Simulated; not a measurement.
# How long does HSE06 take for AgSi54?

The system is a supercell of composition AgSi54. A run at the HSE06 level (55 atoms, 1×1×1 shifted k mesh) took 3.5 min, on 8 threads of an Arm Neoverse V2, building on an earlier run. Every run below took under five minutes.

Cell: 55 atoms, edges of 11.603 Å, angles of 60°, 20.08 Å³ per atom. Single points with forces, run with an electronic-structure code. Settings: spin-polarised; total moment held. Hardware for each run: 8 threads of an Arm Neoverse V2.
- r²SCAN (plane waves to 500 eV with PAW (an earlier set); 2×2×2 shifted mesh): 1.8 min; no gap, largest force 0.096 eV/Å, net moment 1.00 μB
- HSE06 (plane waves to 420 eV with PAW (an earlier set); 1×1×1 shifted mesh; started from an earlier run; also populations, field gradients and analysis of states): 3.5 min; largest force 0.252 eV/Å

No ratio is drawn from the two times, since the runs differ in settings. At one k point in this cell, the results of HSE06 may be off.

The HSE06 run was launched with `dft run input.yaml --threads 8 --pin off --max-ram 18841MiB --backend cpu --events-out ev --progress --plain --runs-dir out`.

Each time is the wall time of a single run on a host shared with other jobs, which makes it rough. The program was a development build of December 2026, and later builds may differ in speed. With spin, its times can include a search for a lower state. The results hold for the settings shown, and need not be converged.
